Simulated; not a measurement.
# How long does r²SCAN take for Na3W2Cl2?

The system is a crystal of composition Na3W2Cl2. A run at the r²SCAN level (7 atoms, 12×12×2 k mesh) took 56 s, on 1 thread of an Arm Neoverse N1.

Cell: 7 atoms, space group P-3m1, edges of 3.416, 3.416 and 14.722 Å, angles of 90°, 90° and 120°, 21.25 Å³ per atom. Single points with forces and stress, run with an electronic-structure code. Settings: a 12×12×2 k mesh; no spin polarisation. Hardware for each run: 1 thread of an Arm Neoverse N1.

| Method | Basis | Gap (eV) | Pressure (GPa) | Largest force (eV/Å) | Wall time | Notes |
| --- | --- | --- | --- | --- | --- | --- |
| PBE | PAW, 420 eV | none | 0.0 | 0.006 | 3.2 min | also bands on a path, DOS, Bader charges, populations and fields on a grid |
| r²SCAN | PAW, 500 eV | none | −1.6 | 0.362 | 56 s |  |

No ratio is drawn from the two times, since the runs differ in settings.

The r²SCAN run was launched with `dft run input.yaml --threads 1 --pin off --max-ram 2560MiB --backend cpu --events-out ev --progress --plain --runs-dir out`.

Times are wall-clock times, each measured once on a host shared with other jobs, which makes it rough. The program was a development build of December 2026, and later builds may differ in speed. Results belong to these settings; their convergence is not shown here.
